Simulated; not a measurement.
The cost of calculations on C2H5ClOSi

C2H5ClOSi (SMILES O[SiH2]C=CCl) has 10 atoms, and is taken here as neutral and with spin multiplicity 1. A run at the CCSD(T)/def2-TZVPP level (247 basis functions) took 2.3 min, on 4 threads of an Arm Neoverse V1. Every run below took under five minutes.

Neighbour distances include: C–Cl 1.72 Å, Si–O 1.65 Å, Si–C 1.86 Å, C–C 1.33 Å. Single points, computed with an electronic-structure code. Hardware for each run: 4 threads of an Arm Neoverse V1.

Method     Basis                       Energy (hartree)  Correlation energy (hartree)  HOMO–LUMO gap (eV)  Dipole (D)  Wall time  Notes
PBE-D4     def2-TZVPP (247 functions)  −903.73316        –                             4.78                1.40        2.6 s      also forces
r²SCAN-D4  def2-TZVPP (247 functions)  −904.11196        –                             5.19                1.46        4.9 s      also forces
B3LYP-D4   def2-TZVPP (247 functions)  −904.30549        –                             6.46                1.46        4.8 s      also forces
PBE0-D4    def2-TZVPP (247 functions)  −903.80626        –                             6.89                –           3.1 s
ωB97X-V    def2-TZVPP (247 functions)  −904.08782        –                             11.39               –           7.5 s
B2PLYP     def2-TZVPP (247 functions)  −903.88224        –                             –                   –           5.5 s      13 frozen orbitals
MP2        def2-QZVPP (461 functions)  −903.03107        −0.94091                      –                   –           21 s       13 frozen orbitals
CCSD(T)    def2-TZVPP (247 functions)  −903.01680        −0.95574                      –                   –           2.3 min    13 frozen orbitals

With matching settings and hardware, r²SCAN-D4/def2-TZVPP took about 1.9 times as long as PBE-D4/def2-TZVPP, and B3LYP-D4/def2-TZVPP about 1.9 times. No ratio to PBE-D4/def2-TZVPP is drawn for the other higher levels, since the runs differ in settings.

The CCSD(T)/def2-TZVPP run was launched with:
    dft run in.yaml --threads 4 --pin off --events-out ev --progress --plain --max-ram 10444MiB

Each time is the wall time of a single run on a host shared with other jobs, which makes it rough. The program was a development build of December 2026, and later builds may differ in speed. Unless noted, its times include a search for a lower state from other starts. The results hold for the settings shown, and need not be converged.
